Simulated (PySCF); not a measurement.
# Timings for C7H5NOS: CAM-B3LYP and PBE0

C7H5NOS (SMILES c1csc(-c2cnoc2)c1) has 15 atoms, and is taken here as neutral and with spin multiplicity 1. An NMR calculation at the PBE0/pcSseg-1 level (202 basis functions) finished in 52 s in PySCF, on 1 thread of an Arm Neoverse N1. Every run below took under five minutes.

Neighbour distances include: C–S 1.72 to 1.73 Å, N–O 1.36 Å, C–O 1.33 Å, C–N 1.30 Å. TDDFT calculation with polarisability, run with PySCF 2.14.0 (with in-house routines). Settings: def2-SVPD (250 functions); density fitting; continuum solvent, benzene. CAM-B3LYP (6 singlets) took 1.8 min on 1 thread of an Arm Neoverse N1. Result: lowest singlet excitation 4.64 eV, HOMO–LUMO gap 7.41 eV.

The geometry is the same as above. NMR calculation, run with PySCF 2.14.0 (with in-house routines). Settings: pcSseg-1 (202 functions); density fitting; continuum solvent, dimethylsulfoxide. PBE0 took 52 s on 1 thread of an Arm Neoverse N1. Result: mean C shielding 46.2 ppm, mean H shielding 23.15 ppm, HOMO–LUMO gap 5.27 eV.

Each time is the wall time of a single run on a host shared with other jobs, which makes it rough. The results hold for the settings shown, and need not be converged.
